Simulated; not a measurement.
# BP2: results and run times by method

BP2 has 3 atoms, and is taken here with a charge of −1 and with spin multiplicity 3, which need not be its ground state. A run at the CCSD(T)/def2-TZVPPD level (133 basis functions) needed 5.5 s, on 4 threads of an Arm Neoverse V1, building on an earlier run. Every run below took under ten seconds.

Neighbour distances: B–P 1.75 Å. Single points, computed with an electronic-structure code. Settings: unrestricted; no search from other starts; started from an earlier run. Each run used 4 threads of an Arm Neoverse V1.

| Method | Basis | Energy (hartree) | Correlation energy (hartree) | Wall time | Notes |
| --- | --- | --- | --- | --- | --- |
| PBE-D4 | def2-TZVPD (123 functions) | −707.23699 | – | 1.1 s |  |
| B97M-V | def2-TZVPD (123 functions) | −707.42220 | – | 3.7 s |  |
| r²SCAN-D4 | def2-TZVPD (123 functions) | −707.51782 | – | 2.5 s |  |
| HF | def2-TZVPD (123 functions) | −706.18926 | – | 1.1 s |  |
| BHLYP-D4 | def2-TZVPD (123 functions) | −707.56529 | – | 2.0 s |  |
| r²SCAN0-D4 | def2-TZVPD (123 functions) | −707.50304 | – | 2.9 s |  |
| ωB97X-V | def2-TZVPD (123 functions) | −707.44815 | – | 9.0 s |  |
| MP2 | def2-TZVPD (123 functions) | −706.51584 | −0.32657 | 0.65 s | 11 frozen orbitals |
| RPA@PBE | def2-TZVPD (123 functions) | −706.76716 | −0.62724 | 1.4 s | 11 frozen orbitals |
| CCSD(T) | def2-TZVPPD (133 functions) | −706.59150 | −0.40218 | 5.5 s | 11 frozen orbitals |

No ratio to PBE-D4/def2-TZVPD is drawn for the higher levels, because of different settings or a start from an earlier run. ⟨S²⟩ of the unrestricted determinant reaches 2.47, against 2.00 for a pure spin state. The T1 diagnostic reaches 0.049, so coupled cluster is less dependable here than usual.

The CCSD(T)/def2-TZVPPD run was launched with `dft run in.yaml --threads 4 --pin off --events-out ev --progress --plain --max-ram 3916MiB`.

Times are wall-clock times, each measured once on a shared host, where other jobs can slow it. The times of the program are those of a development build of December 2026. Results belong to these settings; their convergence is not shown here.
